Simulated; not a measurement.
# CH4AlOS at 6 levels of theory: results, times and hardware

CH4AlOS has 8 atoms, and is taken here with a charge of +1 and with spin multiplicity 1. A run at the CCSD(T)/def2-TZVPP level (202 basis functions) finished in 76 s, on 2 threads of an Arm Neoverse V1. Every run below took under five minutes.

Neighbour distances include: Al–S 2.28 Å, S–O 1.68 Å, Al–O 1.72 Å, Al–C 1.90 Å. Single points, run with an electronic-structure code. Settings: def2-TZVPP (202 functions). Each run used 2 threads of an Arm Neoverse V1.
- PBE-D4: 2.5 s; energy −755.74529 hartree
- r²SCAN-D4: 5.5 s; energy −756.06541 hartree
- B3LYP-D4: 3.2 s; energy −756.22718 hartree
- PBE0-D4: 3.6 s; energy −755.79908 hartree, HOMO–LUMO gap 6.03 eV
- ωB97M-V: 12 s; energy −756.09723 hartree
- CCSD(T) (12 frozen orbitals): 76 s; energy −755.05183 hartree, correlation energy −0.70958 hartree

On like hardware and at like settings, r²SCAN-D4 took about 2.2 times as long as PBE-D4, ωB97M-V about 4.6 times and CCSD(T) about 30 times.

The CCSD(T) run was launched with `dft run in.yaml --threads 2 --pin off --events-out ev --progress --plain --max-ram 4352MiB`.

Each time is the wall time of a single run on a host shared with other jobs, which makes it rough. The program was a development build of December 2026, and later builds may differ in speed. Unless noted, its times include a search for a lower state from other starts. Results belong to these settings; their convergence is not shown here.
